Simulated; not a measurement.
# Timings for C6H11F6N2Sb: PBE and PBE0

C6H11F6N2Sb (SMILES CCn1cc[n+](C)c1.[F][Sb-]([F])([F])([F])([F])[F]) has 26 atoms, and is taken here as neutral and with spin multiplicity 3, which need not be its ground state. A run at the PBE0-D4/def2-SVP level (277 basis functions) took 34 s, on 4 threads of an Arm Neoverse V2.

Neighbour distances: Sb–F 1.93 to 1.99 Å, C–N 1.34 to 1.47 Å, C–C 1.38 to 1.53 Å, C–H 1.09 to 1.11 Å. No bond of normal length joins C6H11N2 and SbF6, which come within 1.97 Å. Single points, computed with an electronic-structure code. Settings: def2-SVP (277 functions); unrestricted; no search from other starts; core potential. Each run used 4 threads of an Arm Neoverse V2.
- PBE-D4 (started from an earlier run): 38 s; energy −1182.32568 hartree
- PBE0-D4: 34 s; energy −1182.35716 hartree

No ratio is drawn from the two times, since the runs differ in settings.

The PBE0-D4 run was launched with `dft run in.yaml --threads 4 --pin off --events-out ev --progress --plain --max-ram 6963MiB`.

Each time is the wall time of a single run on a shared host, where other jobs can slow it. The program was a development build of December 2026, and later builds may differ in speed. The results hold for the settings shown, and need not be converged.
